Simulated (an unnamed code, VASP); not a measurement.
# The cost of calculations on Mg3Zn5O8

The system is a periodic cell of composition Mg3Zn5O8. A run at the HSE06 level (64 atoms, 1×1×1 k mesh) took 17 s in the unnamed code, on one NVIDIA GB300 GPU and 8 threads of an Arm Neoverse V2.

Cell: 64 atoms, space group P1, edges of 8.494 Å, angles of 90°, 9.58 Å³ per atom. Single point with forces, populations and analysis of states, run with the unnamed code. Settings: plane waves to 420 eV with PAW; a 1×1×1 k mesh; no spin polarisation. HSE06 took 17 s on one NVIDIA GB300 GPU and 8 threads of an Arm Neoverse V2. Result: gap 3.52 eV, largest force 0.105 eV/Å.

The cell is the same as above. Single point with forces, stress and fields on a grid, run with VASP 6.6.1. Settings: plane waves to 520 eV with PAW (Mg, O, Zn); a 1×1×1 shifted k mesh; no spin polarisation; symmetry off. PBEsol result: gap 2.97 eV, pressure 0.6 GPa, largest force 0.089 eV/Å.

The HSE06 run was launched with `dft run in.yaml --threads 8 --pin off --max-ram 76000MiB --runs-dir r --events-out ev --progress --plain --backend cuda --devices 0,`.

Times are wall-clock times, each measured once on a host shared with other jobs, which makes it rough. Other jobs may have used the GPU too. The unnamed code was a development build of December 2026, and later builds may differ in speed. Gaps are read on the k mesh, which can miss the band edges. The 1×1×1 mesh is coarse, and a denser one would cost more. Results belong to these settings; their convergence is not shown here.
